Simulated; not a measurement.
# Timings for Sn5Cl4: PBE, PBE0 and more

Sn5Cl4 has 9 atoms, and is taken here as neutral and with spin multiplicity 3, which need not be its ground state. A run at the PBE0-D4/def2-SVP level (202 basis functions) took 11 s, on 4 threads of an Intel Xeon 6975P-C (Granite Rapids). Every run below took under a minute.

Neighbour distances: Sn–Sn 2.91 to 3.09 Å, Sn–Cl 2.56 to 2.96 Å. Single points, run with an electronic-structure code. Settings: def2-SVP (202 functions); unrestricted; no search from other starts; core potential. Each run used 4 threads of an Intel Xeon 6975P-C (Granite Rapids).

| Method | Energy (hartree) | Wall time | Notes |
| --- | --- | --- | --- |
| PBE-D4 | −2911.32329 | 5.5 s | started from an earlier run |
| r²SCAN-D4 | −2912.34135 | 11 s | started from an earlier run |
| PBE0-D4 | −2911.49448 | 11 s |  |

No ratio to PBE-D4 is drawn for r²SCAN-D4 or PBE0-D4, because of different settings or a start from an earlier run.

The PBE0-D4 run was launched with `dft run in.yaml --threads 4 --pin off --events-out ev --progress --plain --max-ram 6963MiB`.

Each time is the wall time of a single run on a host shared with other jobs, which makes it rough. The times of the program are those of a development build of December 2026. The results hold for the settings shown, and need not be converged.
